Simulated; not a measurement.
# What PBE and MP2 cost for C4Fe

C4Fe has 5 atoms, and is taken here with a charge of +1 and with spin multiplicity 2. A run at the MP2/def2-TZVP level (169 basis functions) finished in 30 s, on 4 threads of an Intel Xeon at 2.5 GHz, building on an earlier run. Every run below took under five minutes.

Neighbour distances: Fe–C 1.74 Å, C–C 1.29 to 1.32 Å. Single points, run with an electronic-structure code. Settings: def2-TZVP (169 functions); unrestricted; no search from other starts; started from an earlier run. Hardware for each run: 4 threads of an Intel Xeon at 2.5 GHz.

| Method | Energy (hartree) | Correlation energy (hartree) | Wall time | Notes |
| --- | --- | --- | --- | --- |
| PBE-D4 | −1415.21835 | – | 28 s | also forces |
| revPBE-D4 | −1415.52841 | – | 11 s |  |
| r²SCAN-D4 | −1415.52574 | – | 81 s |  |
| PBE0-D4 | −1415.20590 | – | 21 s |  |
| ωB97X-V | −1415.40417 | – | 50 s |  |
| PBE-QIDH | −1414.98086 | – | 65 s | 9 frozen orbitals |
| MP2 | −1414.36515 | −0.97013 | 30 s | 9 frozen orbitals |

No ratio to PBE-D4 is drawn for the higher levels, since the runs differ in settings. ⟨S²⟩ of the unrestricted determinant reaches 3.07, against 0.75 for a pure spin state.

The MP2 run was launched with `dft run in.yaml --threads 4 --pin off --events-out ev --progress --plain --max-ram 4787MiB`.

Each time is the wall time of a single run on a host shared with other jobs, which makes it rough. The times of the program are those of a development build of December 2026. The results hold for the settings shown, and need not be converged.
